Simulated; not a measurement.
# W23HSe48 at 3 levels of theory: results, times and hardware

The system is a supercell of composition W23HSe48. A run at the HSE06 level (72 atoms, 1×1×1 shifted k mesh) needed 2.7 min, on one NVIDIA H100 GPU and 4 threads of an AMD EPYC 7R13 (Zen 3), building on an earlier run.

Cell: 72 atoms, edges of 11.258, 11.258 and 12.826 Å, angles of 90°, 90° and 120°, 19.55 Å³ per atom. Single points with forces, run with an electronic-structure code. Settings: spin-polarised; total moment held. Each run used one NVIDIA H100 GPU and 4 threads of an AMD EPYC 7R13 (Zen 3).
- PBE (plane waves to 420 eV with PAW (an earlier set); 2×2×2 shifted mesh; started from an earlier run; also populations, field gradients and analysis of states): 47 s; no gap, largest force 0.185 eV/Å, net moment 3.00 μB
- r²SCAN (plane waves to 500 eV with PAW (an earlier set); 2×2×2 shifted mesh): 33 s; gap 0.14 eV, largest force 0.431 eV/Å, net moment 3.00 μB
- HSE06 (plane waves to 420 eV with PAW (an earlier set); 1×1×1 shifted mesh; started from an earlier run; also populations, field gradients and analysis of states): 2.7 min; largest force 0.590 eV/Å

No ratio to PBE is drawn for r²SCAN or HSE06, since the runs differ in settings. At one k point in this cell, the results of HSE06 may be off.

Times are wall-clock times, each measured once on a host shared with other jobs, which makes it rough. Other jobs may have used the GPU too. The program was a development build of December 2026, and later builds may differ in speed. With spin, its times can include a search for a lower state. Gaps lie between the cell's highest filled and lowest empty level on the k mesh. Results belong to these settings; their convergence is not shown here.
